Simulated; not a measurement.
# The cost of calculations on C3H7N3Si

C3H7N3Si (SMILES N[SiH2]n1ccnc1) has 14 atoms, and is taken here as neutral and with spin multiplicity 1. A run at the CCSD(T)/def2-SVP level (137 basis functions) finished in 26 s, on 4 threads of an Arm Neoverse V1. Every run below took under a minute.

Neighbour distances include: Si–N 1.71 to 1.79 Å, C–N 1.31 to 1.39 Å, C–C 1.38 Å, Si–H 1.49 Å. Single points, computed with an electronic-structure code. Each one ran with 4 threads of an Arm Neoverse V1.
- MP2 (def2-TZVPP, 326 functions; 11 frozen orbitals): 13 s; energy −571.34157 hartree, correlation energy −1.21345 hartree
- CCSD(T) (def2-SVP, 137 functions; 11 frozen orbitals): 26 s; energy −570.76909 hartree, correlation energy −1.06950 hartree

No ratio is drawn from the two times, since the runs differ in settings.

Another geometry was used too. Neighbour distances include: Si–N 1.71 to 1.76 Å, C–N 1.30 to 1.37 Å, C–C 1.36 Å, Si–H 1.46 Å. Single point, computed with an electronic-structure code. Settings: def2-SVP (137 functions); no search from other starts. r²SCAN-D4 took 1.9 s on 4 threads of an Arm Neoverse V1. Result: energy −571.83535 hartree.

The CCSD(T)/def2-SVP run was launched with `dft run input.yaml --threads 4 --pin off --max-ram 7830MiB --events-out events.jsonl --progress --plain --runs-dir runs`.

Each time is the wall time of a single run on a host shared with other jobs, which makes it rough. The times of the program are those of a development build of December 2026. Unless noted, its times include a search for a lower state from other starts. The results hold for the settings shown, and need not be converged.
